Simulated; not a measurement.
# The cost of calculations on NiO2

The system is a crystal of composition NiO2. A relaxation of cell and atoms at the r²SCAN level (12 atoms, 4×4×4 k mesh) finished in 4.8 min, on 2 threads of an Intel Xeon 6975P-C (Granite Rapids).

Starting cell: 12 atoms, space group Pbcn, edges of 4.567, 5.543 and 5.056 Å, angles of 90°, 10.67 Å³ per atom. Relaxation of cell and atoms, run with an electronic-structure code. Further output: populations. Settings: plane waves to 500 eV with PAW; a 4×4×4 k mesh; spin-polarised. r²SCAN took 4.8 min on 2 threads of an Intel Xeon 6975P-C (Granite Rapids). Result: relaxed volume 8.53 Å³/atom, no gap.

Starting cell: 12 atoms, space group Pbcn, edges of 4.540, 5.497 and 5.023 Å, angles of 90°, 10.45 Å³ per atom. Relaxation of cell and atoms, run with an electronic-structure code. Further output: populations. Settings: plane waves to 420 eV with PAW; a 4×4×4 k mesh; spin-polarised. LDA took 80 s on 2 threads of an AMD EPYC 9R45 (Zen 5). Result: relaxed volume 8.24 Å³/atom, no gap.

The r²SCAN run was launched with `dft run input.yaml --threads 2 --pin off --max-ram 5120MiB --backend cpu --events-out ev --progress --plain --runs-dir out`.

Times are wall-clock times, each measured once on a shared host, where other jobs can slow it. The times of the program are those of a development build of December 2026. With spin, its times can include a search for a lower state. Some runs may not have reached the lowest state. The results hold for the settings shown, and need not be converged.
